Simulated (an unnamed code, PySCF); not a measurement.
# C4H5NO2S at 4 levels of theory: results, times and hardware

C4H5NO2S (SMILES CS(=O)c1cocn1) has 13 atoms, and is taken here as neutral and with spin multiplicity 1. A run at the CCSD(T)/def2-SVP level (141 basis functions) took 25 s in the unnamed code, on 4 threads of an Arm Neoverse V2.

Neighbour distances include: S–O 1.51 Å, C–S 1.80 to 1.84 Å, C–O 1.35 to 1.36 Å, C–N 1.30 to 1.38 Å. Single points, run with the unnamed code. Each one ran with 4 threads of an Arm Neoverse V2.
- MP2 (def2-TZVPP, 329 functions; 12 frozen orbitals): 6.9 s; energy −757.65593 hartree, correlation energy −1.48971 hartree
- CCSD(T) (def2-SVP, 141 functions; 12 frozen orbitals): 25 s; energy −756.85852 hartree, correlation energy −1.28115 hartree

No cost ratio is given, since the runs differ in settings.

Another geometry was used too. Neighbour distances include: S–O 1.46 Å, C–S 1.81 to 1.85 Å, C–O 1.34 to 1.35 Å, C–N 1.29 to 1.37 Å. NMR calculation with field gradients, run with PySCF 2.14.0 (with in-house routines). Settings: pcSseg-1 (168 functions); density fitting; PBE0. Result: mean C shielding 58.5 ppm, mean H shielding 26.88 ppm, HOMO–LUMO gap 6.28 eV.

Neighbour distances include: S–O 1.46 Å, C–S 1.81 to 1.85 Å, C–O 1.34 to 1.35 Å, C–N 1.29 to 1.37 Å. Single point, run with the unnamed code. Settings: def2-SVP (141 functions); no search from other starts. r²SCAN-D4 took 1.6 s on 4 threads of an Arm Neoverse V2. Result: energy −758.13209 hartree.

The CCSD(T)/def2-SVP run was launched with `dft run input.yaml --threads 4 --pin off --max-ram 7830MiB --events-out events.jsonl --progress --plain --runs-dir runs`.

Each time is the wall time of a single run on a host shared with other jobs, which makes it rough. The times of the unnamed code are those of a development build of December 2026. Unless noted, its times include a search for a lower state from other starts. The results hold for the settings shown, and need not be converged.
